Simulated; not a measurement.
# How long does CCSD(T) take for CH3GeIn?

CH3GeIn (SMILES [GeH2]=[CH][In]) has 6 atoms, and is taken here as neutral and with spin multiplicity 1. A run at the CCSD(T)/def2-TZVP level (147 basis functions) needed 78 s, on 1 thread of an Arm Neoverse V1.

Neighbour distances: In–C 2.24 Å, Ge–C 1.79 Å, Ge–H 1.54 Å, C–H 1.10 Å. Single points, run with an electronic-structure code. Settings: core potential. Hardware for each run: 1 thread of an Arm Neoverse V1.
- PBE0 (def2-TZVPD, 174 functions; also forces): 12 s; energy −2306.69056 hartree, HOMO–LUMO gap 4.09 eV, dipole 0.15 D
- CCSD(T) (def2-TZVP, 147 functions; 14 frozen orbitals): 78 s; energy −2304.86254 hartree, correlation energy −0.72096 hartree

No cost ratio is given, since the runs differ in settings.

Another geometry was used too. Neighbour distances: In–C 2.31 Å, Ge–C 1.82 Å, Ge–H 1.53 to 1.54 Å, C–H 1.10 Å. Single point, run with an electronic-structure code. Settings: def2-SVP (87 functions); no search from other starts; core potential. r²SCAN-D4 took 2.8 s on 1 thread of an Arm Neoverse V1. Result: energy −2306.72501 hartree.

The CCSD(T)/def2-TZVP run was launched with `dft run input.yaml --threads 1 --pin off --max-ram 2610MiB --events-out events.jsonl --progress --plain --runs-dir runs`.

Times are wall-clock times, each measured once on a shared host, where other jobs can slow it. The times of the program are those of a development build of December 2026. Unless noted, its times include a search for a lower state from other starts. The results hold for the settings shown, and need not be converged.
